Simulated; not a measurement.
# LiAgF2: results and run times by method

The system is a crystal of composition LiAgF2. A run at the HSE06 level (8 atoms, 6×2×4 k mesh) finished in 2.3 min, on 4 threads of an Arm Neoverse N1. Every run below took under five minutes.

Cell: 8 atoms, space group Pmn2_1, edges of 3.052, 6.768 and 4.937 Å, angles of 90°, 12.75 Å³ per atom. Single points with forces, stress and bands on a path, computed with an electronic-structure code. Settings: no spin polarisation. Hardware for each run: 4 threads of an Arm Neoverse N1.

| Method | Basis | k mesh | Gap (eV) | Pressure (GPa) | Largest force (eV/Å) | Wall time | Notes |
| --- | --- | --- | --- | --- | --- | --- | --- |
| PBE | PAW, 420 eV | 8×4×6 | 1.18 | 3.6 | 0.127 | 24 s | also fields on a grid |
| r²SCAN | PAW, 500 eV | 8×4×6 | 1.59 | 0.0 | 0.002 | 29 s |  |
| HSE06 | PAW, 420 eV | 6×2×4 | 2.98 | 2.1 | 0.056 | 2.3 min |  |
| PBE0 | PAW, 420 eV | 6×2×4 | 3.74 | 1.9 | 0.051 | 2.3 min | also fields on a grid |

No ratio to PBE is drawn for r²SCAN, HSE06 or PBE0, since the runs differ in settings.

Starting cell: 8 atoms, space group Pmn2_1, edges of 3.144, 6.798 and 5.093 Å, angles of 90°, 13.61 Å³ per atom. Relaxation of cell and atoms, computed with an electronic-structure code. Settings: plane waves to 500 eV with PAW; an 8×4×4 k mesh; no spin polarisation. r²SCAN took 1.8 min on 4 threads of an Arm Neoverse N1. Result: relaxed volume 12.75 Å³/atom, gap 1.59 eV.

The HSE06 run was launched with `dft run input.yaml --threads 4 --pin off --max-ram 5529MiB --backend cpu --events-out ev --progress --plain --runs-dir out`.

Each time is the wall time of a single run on a host shared with other jobs, which makes it rough. The times of the program are those of a development build of December 2026. Gaps are read on the k mesh, which can miss the band edges. Results belong to these settings; their convergence is not shown here.
